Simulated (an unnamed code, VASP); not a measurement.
# KYbO2: results and run times by method

The system is a crystal of composition KYbO2. A run at the r²SCAN level (4 atoms, 6×6×6 k mesh) needed 9.4 min in VASP, with 1 MPI rank on an Intel Xeon Platinum 8488C (Sapphire Rapids).

Starting cell: 4 atoms, space group R-3m, edges of 6.464 Å, angles of 30.4°, 15.36 Å³ per atom. Relaxation of cell and atoms, computed with the unnamed code. Further output: populations. Settings: plane waves to 420 eV with PAW; a 12×12×12 k mesh; spin-polarised; PBEsol. Result: relaxed volume 15.16 Å³/atom, no gap, net moment 1.00 μB.

Another cell: 4 atoms, space group R-3m, edges of 3.360, 3.360 and 6.611 Å, angles of 104.7°, 104.7° and 60°, 15.45 Å³ per atom. Single point with forces and stress, run with VASP 6.6.1. Settings: plane waves to 800 eV with PAW (K_sv, O, Yb); a 6×6×6 k mesh; no spin polarisation. r²SCAN took 9.4 min with 1 MPI rank on an Intel Xeon Platinum 8488C (Sapphire Rapids). Result: no gap, pressure 4.6 GPa, largest force 1.450 eV/Å.

The forces show that the atoms are well away from equilibrium. The time of r²SCAN includes a first step with PBE, which took 3.9 min.

Each step of the r²SCAN run was launched with `mpirun -np 1 vasp_std > vasp.out`.

Each time is the wall time of a single run on a host shared with other jobs, which makes it rough. The results hold for the settings shown, and need not be converged.
